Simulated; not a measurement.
What PBE and CCSD(T) cost for C2H5FO

C2H5FO (SMILES C=O.CF) has 9 atoms, and is taken here as neutral and with spin multiplicity 1. A run at the CCSD(T)/def2-TZVPPD level (239 basis functions) took 1.8 min, on 4 threads of an Arm Neoverse V1. Every run below took under five minutes.

Neighbour distances: C–F 1.38 Å, C–O 1.20 Å, C–H 1.09 to 1.11 Å. No bond of normal length joins CH2O and CH3F, which come within 2.60 Å. Single points, run with an electronic-structure code. Hardware for each run: 4 threads of an Arm Neoverse V1.

Method     Basis                        Energy (hartree)  Correlation energy (hartree)  HOMO–LUMO gap (eV)  Wall time  Notes
PBE-D4     def2-TZVPPD (239 functions)  −254.07711        –                             –                   1.5 s
revPBE-D4  def2-TZVPPD (239 functions)  −254.29197        –                             –                   1.4 s
B97M-V     def2-TZVPPD (239 functions)  −254.29623        –                             –                   6.0 s
r²SCAN-D4  def2-TZVPPD (239 functions)  −254.22627        –                             –                   3.0 s
HF         STO-3G (25 functions)        −249.52238        –                             –                   0.10 s
B3LYP-D4   def2-TZVPPD (239 functions)  −254.37367        –                             –                   2.2 s
HSE06-D4   def2-TZVPPD (239 functions)  −254.07028        –                             –                   2.3 s
PBE0-D4    def2-TZVPPD (239 functions)  −254.08271        –                             6.61                2.1 s
B2PLYP     def2-TZVPPD (239 functions)  −254.18553        –                             –                   4.2 s      4 frozen orbitals
MP2        def2-QZVPPD (423 functions)  −253.92841        −0.89400                      –                   18 s       4 frozen orbitals
CCSD(T)    def2-TZVPPD (239 functions)  −253.91313        −0.88950                      –                   1.8 min    4 frozen orbitals

With matching settings and hardware, PBE0-D4/def2-TZVPPD took about 1.4 times as long as PBE-D4/def2-TZVPPD, B2PLYP/def2-TZVPPD about 2.8 times and CCSD(T)/def2-TZVPPD about 73 times. No ratio to PBE-D4/def2-TZVPPD is drawn for MP2/def2-QZVPPD, since the runs differ in settings.

The CCSD(T)/def2-TZVPPD run was launched with:
    dft run in.yaml --threads 4 --pin off --events-out ev --progress --plain --max-ram 9574MiB

Each time is the wall time of a single run on a host shared with other jobs, which makes it rough. The times of the program are those of a development build of December 2026. Unless noted, its times include a search for a lower state from other starts. The results hold for the settings shown, and need not be converged.
